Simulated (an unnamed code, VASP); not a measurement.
# What r²SCAN cost for YbGe

The system is a crystal of composition YbGe. A run at the r²SCAN level (2 atoms, 7×7×7 k mesh) took 16 s in the unnamed code, on 1 thread of an Arm Neoverse V2, building on an earlier run.

Cell: 2 atoms, space group Fm-3m, edges of 4.048 Å, angles of 60°, 23.45 Å³ per atom. Single point with forces, stress, bands on a path, DOS, Bader charges, populations and fields on a grid, run with the unnamed code. Settings: plane waves to 500 eV with PAW; a 7×7×7 k mesh; no spin polarisation; started from an earlier run. r²SCAN took 16 s on 1 thread of an Arm Neoverse V2. Result: no gap, pressure 3.6 GPa.

Another cell: 2 atoms, space group Fm-3m, edges of 3.949 Å, angles of 60°, 21.77 Å³ per atom. Single point, computed with VASP 6.6.1. Settings: plane waves to 600 eV with PAW (Ge_d, Yb); a 7×7×7 k mesh; no spin polarisation; PBE. Result: no gap, pressure 8.4 GPa.

The r²SCAN run was launched with `dft run input.yaml --threads 1 --pin off --max-ram 2560MiB --backend cpu --events-out ev --progress --plain --runs-dir out`.

Each time is the wall time of a single run on a shared host, where other jobs can slow it. The times of the unnamed code are those of a development build of December 2026. The results hold for the settings shown, and need not be converged.
